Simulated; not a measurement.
What PBE and CCSD(T) cost for HI

HI has 2 atoms, and is taken here with a charge of −1 and with spin multiplicity 2. A run at the CCSD(T)/def2-TZVPP level (64 basis functions) finished in 2.3 s, on 1 thread of an Intel Xeon 6975P-C (Granite Rapids). Every run below took under ten seconds.

No bond of normal length joins I and H, which come within 2.50 Å. Single points, run with an electronic-structure code. Settings: def2-TZVPP (64 functions); unrestricted; core potential. Hardware for each run: 1 thread of an Intel Xeon 6975P-C (Granite Rapids).

Method   Energy (hartree)  Correlation energy (hartree)  Wall time  Notes
PBE      −298.29194        –                             0.79 s
SVWN5    −297.88270        –                             0.41 s
r²SCAN   −298.42634        –                             1.1 s
HF       −297.23540        –                             0.30 s
B3LYP    −298.41033        –                             0.61 s
PBE0-D4  −298.31916        –                             0.91 s
ωB97M-V  −298.27882        –                             2.2 s
B2PLYP   −298.13617        –                             1.4 s      4 frozen orbitals
MP2      −297.74273        −0.50731                      0.77 s     4 frozen orbitals
RPA@PBE  −297.87647        −0.65591                      1.1 s      4 frozen orbitals
CCSD(T)  −297.72794        −0.49252                      2.3 s      4 frozen orbitals

No ratio to PBE is drawn for the higher levels, because of different settings or searches for a lower state. MP2 gives 103 % of the correlation energy of CCSD(T).

The CCSD(T) run was launched with:
    dft run job.yaml --threads 1 --pin off --max-ram 3480MiB --events-out events.jsonl --progress --plain --runs-dir runs

Times are wall-clock times, each measured once on a shared host, where other jobs can slow it. The times of the program are those of a development build of December 2026. Unless noted, its times include a search for a lower state from other starts. Results belong to these settings; their convergence is not shown here.
